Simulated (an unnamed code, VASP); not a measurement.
# How long does HSE06 take for B2SbP?

The system is a crystal of composition B2SbP. A run at the HSE06 level (8 atoms, 4×2×4 k mesh) needed 70 s in the unnamed code, on 4 threads of an Arm Neoverse V1.

Cell: 8 atoms, space group Pmn2_1, edges of 3.455, 6.943 and 4.876 Å, angles of 90°, 14.62 Å³ per atom. Single points with forces, stress and bands on a path, run with the unnamed code. Settings: no spin polarisation. Hardware for each run: 4 threads of an Arm Neoverse V1.
- PBE (plane waves to 420 eV with PAW; 8×4×6 mesh): 14 s; gap 0.39 eV, pressure 1.3 GPa, largest force 0.071 eV/Å
- r²SCAN (plane waves to 500 eV with PAW; 8×4×6 mesh): 17 s; gap 0.51 eV, pressure 0.0 GPa, largest force 0.003 eV/Å
- HSE06 (plane waves to 420 eV with PAW; 4×2×4 mesh): 70 s; gap 0.99 eV, pressure −1.3 GPa, largest force 0.072 eV/Å
- PBE0 (plane waves to 420 eV with PAW; 4×2×4 mesh): 70 s; gap 1.69 eV, pressure −1.5 GPa, largest force 0.080 eV/Å

No ratio to PBE is drawn for r²SCAN, HSE06 or PBE0, since the runs differ in settings.

Starting cell: 8 atoms, space group Pmn2_1, edges of 3.464, 6.969 and 4.893 Å, angles of 90°, 14.76 Å³ per atom. Relaxation of cell and atoms, run with VASP 6.6.1. Settings: plane waves to 550 eV with PAW (B, P, Sb); a 6×4×6 k mesh; no spin polarisation. r²SCAN result: relaxed volume 14.63 Å³/atom, gap 0.49 eV.

The HSE06 run was launched with `dft run input.yaml --threads 4 --pin off --max-ram 6451MiB --backend cpu --events-out ev --progress --plain --runs-dir out`.

Each time is the wall time of a single run on a shared host, where other jobs can slow it. The times of the unnamed code are those of a development build of December 2026. Gaps are read on the k mesh, which can miss the band edges. Results belong to these settings; their convergence is not shown here.
